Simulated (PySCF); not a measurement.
# The cost of calculations on C9H8O3

C9H8O3 (SMILES O=C(O)C=Cc1ccccc1O) has 20 atoms, and is taken here as neutral and with spin multiplicity 1. An NMR calculation at the B3LYP/pcSseg-1 level (244 basis functions) needed 73 s in PySCF, on 1 thread of an AMD EPYC 9R14 (Zen 4).

Neighbour distances: C–O 1.21 to 1.35 Å, C–C 1.34 to 1.46 Å, O–H 0.97 Å, C–H 1.08 Å. NMR calculations, run with PySCF 2.14.0 (with in-house routines). Settings: pcSseg-1 (244 functions); density fitting. Each run used 1 thread of an AMD EPYC 9R14 (Zen 4).
- PBE: 1.7 min; mean C shielding 47.1 ppm, mean H shielding 24.83 ppm, HOMO–LUMO gap 2.97 eV
- B3LYP: 73 s; mean C shielding 43.2 ppm, mean H shielding 24.99 ppm, HOMO–LUMO gap 4.36 eV
- PBE0 (also fields on a grid): 86 s; mean C shielding 48.9 ppm, mean H shielding 24.76 ppm, HOMO–LUMO gap 4.72 eV

No ratio to PBE is drawn for B3LYP or PBE0, because of different settings or possibly different loads on the hosts. A busy host probably lengthened the runs of PBE, B3LYP and PBE0.

Each time is the wall time of a single run on a shared host, where other jobs can slow it. The results hold for the settings shown, and need not be converged.
